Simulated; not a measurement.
# Timings for C2H3Al2: HF and r²SCAN

C2H3Al2 has 7 atoms, and is taken here as neutral and with spin multiplicity 2. A run at the r²SCAN-D4/def2-SVP level (79 basis functions) took 4.5 s, on 1 thread of an Intel Xeon Platinum 8259CL (Cascade Lake). Every run below took under ten seconds.

Neighbour distances include: Al–Al 2.63 Å, Al–C 2.02 to 2.28 Å, C–C 1.29 Å, Al–H 1.56 to 1.59 Å. Single points, run with an electronic-structure code. Settings: unrestricted. Each run used 1 thread of an Intel Xeon Platinum 8259CL (Cascade Lake).
- r²SCAN-D4 (def2-SVP, 79 functions; no search from other starts): 4.5 s; energy −562.42097 hartree
- HF (STO-3G, 31 functions): 0.79 s; energy −554.38507 hartree

No cost ratio is given, since the runs differ in settings. ⟨S²⟩ of the unrestricted determinant reaches 0.95, against 0.75 for a pure spin state.

The r²SCAN-D4/def2-SVP run was launched with `dft run input.yaml --threads 1 --pin off --max-ram 2610MiB --events-out events.jsonl --progress --plain --runs-dir runs`.

Each time is the wall time of a single run on a shared host, where other jobs can slow it. The program was a development build of December 2026, and later builds may differ in speed. Unless noted, its times include a search for a lower state from other starts. Results belong to these settings; their convergence is not shown here.
